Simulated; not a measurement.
The cost of calculations on C3H4BClO3

C3H4BClO3 (SMILES O[B-]1(Cl)OC=CC=[O+]1) has 12 atoms, and is taken here as neutral and with spin multiplicity 1. A run at the CCSD(T)/def2-TZVPP level (315 basis functions) needed 5.4 min, on 8 threads of an AMD EPYC 7B13 (Zen 3). Every run below took under ten minutes.

Neighbour distances include: B–Cl 1.85 Å, C–O 1.27 Å, B–O 1.38 to 1.52 Å, C–C 1.38 Å. Single points, computed with an electronic-structure code. Settings: def2-TZVPP (315 functions).

Method     Energy (hartree)  Correlation energy (hartree)  HOMO–LUMO gap (eV)  Dipole (D)  Wall time  Hardware                          Notes
LDA        −823.33803        –                             3.10                –           1.2 s      8 threads, AMD EPYC 7B13 (Zen 3)
BLYP-D4    −827.68221        –                             3.15                –           1.8 s      8 threads, AMD EPYC 7B13 (Zen 3)
B97M-V     −827.58258        –                             3.74                –           6.0 s      8 threads, AMD EPYC 7B13 (Zen 3)
r²SCAN-D4  −827.53476        –                             3.59                4.45        3.5 s      8 threads, AMD EPYC 7B13 (Zen 3)  also forces
HSE06-D4   −827.16981        –                             4.55                –           3.0 s      8 threads, AMD EPYC 7B13 (Zen 3)
LC-ωPBE    −827.37867        –                             10.14               –           2.2 s      8 threads, AMD EPYC 7B13 (Zen 3)
PBE0-D4    −827.19589        –                             5.34                –           2.7 s      8 threads, AMD EPYC 7B13 (Zen 3)
B2PLYP     −827.35133        –                             –                   –           5.0 s      8 threads, AMD EPYC 7B13 (Zen 3)  12 frozen orbitals
MP2        −826.45753        −1.45131                      –                   –           9.0 s      4 threads, Arm Neoverse V2        12 frozen orbitals
RPA@PBE    −827.17608        −2.26630                      –                   –           6.0 s      8 threads, AMD EPYC 7B13 (Zen 3)  12 frozen orbitals
CCSD(T)    −826.55468        −1.54846                      –                   –           5.4 min    8 threads, AMD EPYC 7B13 (Zen 3)  12 frozen orbitals

With matching settings and hardware, B2PLYP took about 4.0 times as long as LDA, RPA@PBE about 4.8 times and CCSD(T) about 260 times. No ratio to LDA is drawn for r²SCAN-D4 or MP2, since the runs differ in hardware or settings. MP2 gives 94 % of the correlation energy of CCSD(T).

The CCSD(T) run was launched with:
    dft run in.yaml --threads 8 --pin off --events-out ev --progress --plain --max-ram 18278MiB

Times are wall-clock times, each measured once on a shared host, where other jobs can slow it. The program was a development build of December 2026, and later builds may differ in speed. Unless noted, its times include a search for a lower state from other starts. The results hold for the settings shown, and need not be converged.
